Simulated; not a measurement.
The cost of calculations on C2H4Na

C2H4Na has 7 atoms, and is taken here with a charge of −1 and with spin multiplicity 1. A run at the r²SCAN-D4/def2-SVPD level (90 basis functions) took 1.9 s, on 1 thread of an Arm Neoverse V1. Every run below took under ten seconds.

Neighbour distances: C–C 1.20 Å, Na–H 1.62 to 1.64 Å, C–H 1.05 to 1.06 Å. No bond of normal length joins C2H2 and NaH2, which come within 1.92 Å. Single points, computed with an electronic-structure code. Hardware for each run: 1 thread of an Arm Neoverse V1.

Method     Basis                     Energy (hartree)  Wall time  Notes
r²SCAN-D4  def2-SVPD (90 functions)  −240.54920        1.9 s      no search from other starts
HF         STO-3G (23 functions)     −236.49830        0.10 s

No ratio is drawn from the two times, since the runs differ in settings.

The r²SCAN-D4/def2-SVPD run was launched with:
    dft run input.yaml --threads 1 --pin off --max-ram 2610MiB --events-out events.jsonl --progress --plain --runs-dir runs

Each time is the wall time of a single run on a host shared with other jobs, which makes it rough. The times of the program are those of a development build of December 2026. Unless noted, its times include a search for a lower state from other starts. Results belong to these settings; their convergence is not shown here.
